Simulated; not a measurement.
Timings for As4: PBE, PBE0 and more

As4 has 4 atoms, and is taken here as neutral and with spin multiplicity 3, which need not be its ground state. A run at the PBE0-D4/def2-TZVPD level (216 basis functions) finished in 9.5 s, on 4 threads of an Arm Neoverse V2. Every run below took under a minute.

Neighbour distances: As–As 2.43 to 2.48 Å. Single points, run with an electronic-structure code. Settings: def2-TZVPD (216 functions); unrestricted; no search from other starts. Each run used 4 threads of an Arm Neoverse V2.

Method     Energy (hartree)  Wall time  Notes
PBE-D4     −8942.23815       5.5 s      started from an earlier run
r²SCAN-D4  −8943.52543       13 s       started from an earlier run
PBE0-D4    −8942.48167       9.5 s

No ratio to PBE-D4 is drawn for r²SCAN-D4 or PBE0-D4, because of different settings or a start from an earlier run.

The PBE0-D4 run was launched with:
    dft run in.yaml --threads 4 --pin off --events-out ev --progress --plain --max-ram 4787MiB

Times are wall-clock times, each measured once on a shared host, where other jobs can slow it. The times of the program are those of a development build of December 2026. The results hold for the settings shown, and need not be converged.
